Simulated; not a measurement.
# LiAlBH3O: results and run times by method

LiAlBH3O has 7 atoms, and is taken here as neutral and with spin multiplicity 1. A run at the CCSD(T)/def2-TZVPP level (165 basis functions) needed 18 s, on 2 threads of an Arm Neoverse V2. Every run below took under a minute.

Neighbour distances include: Al–B 2.08 Å, Li–Al 2.41 Å, B–O 1.32 Å, Li–B 2.50 Å. Single points, computed with an electronic-structure code. Settings: def2-TZVPP (165 functions). Each one ran with 2 threads of an Arm Neoverse V2.

| Method | Energy (hartree) | Correlation energy (hartree) | HOMO–LUMO gap (eV) | Wall time | Notes |
| --- | --- | --- | --- | --- | --- |
| PBE-D4 | −351.58646 | – | – | 1.5 s |  |
| r²SCAN-D4 | −351.77684 | – | – | 3.0 s |  |
| B3LYP-D4 | −351.90795 | – | – | 2.0 s |  |
| PBE0-D4 | −351.61307 | – | 3.42 | 1.8 s |  |
| ωB97M-V | −351.79358 | – | – | 6.5 s |  |
| CCSD(T) | −351.20974 | −0.52909 | – | 18 s | 7 frozen orbitals |

On like hardware and at like settings, r²SCAN-D4 took about 2.0 times as long as PBE-D4, ωB97M-V about 4.3 times and CCSD(T) about 12 times.

The CCSD(T) run was launched with `dft run in.yaml --threads 2 --pin off --events-out ev --progress --plain --max-ram 4352MiB`.

Each time is the wall time of a single run on a shared host, where other jobs can slow it. The times of the program are those of a development build of December 2026. Unless noted, its times include a search for a lower state from other starts. The results hold for the settings shown, and need not be converged.
